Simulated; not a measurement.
# The cost of calculations on SrPt4Ge12

The system is a crystal of composition SrPt4Ge12. A relaxation of cell and atoms at the r²SCAN level (17 atoms, 6×6×6 k mesh) finished in 4.6 min, on 4 threads of an Intel Xeon at 2.5 GHz (Skylake/Cascade Lake). Every run below took under five minutes.

Starting cell: 17 atoms, space group Im-3, edges of 7.593 Å, angles of 109.5°, 19.83 Å³ per atom. Relaxations of cell and atoms, run with an electronic-structure code. Settings: a 6×6×6 k mesh; no spin polarisation. Each run used 4 threads of an Intel Xeon at 2.5 GHz (Skylake/Cascade Lake).
- LDA (plane waves to 420 eV with PAW): 3.2 min; relaxed volume 18.55 Å³/atom, no gap
- PBEsol (plane waves to 420 eV with PAW): 2.7 min; relaxed volume 19.01 Å³/atom, no gap
- r²SCAN (plane waves to 500 eV with PAW): 4.6 min; relaxed volume 19.26 Å³/atom, no gap

No ratio to LDA is drawn for r²SCAN, since the runs differ in settings.

The r²SCAN run was launched with `dft run input.yaml --threads 4 --pin off --max-ram 10240MiB --backend cpu --events-out ev --progress --plain --runs-dir out`.

Each time is the wall time of a single run on a host shared with other jobs, which makes it rough. The times of the program are those of a development build of December 2026. Results belong to these settings; their convergence is not shown here.
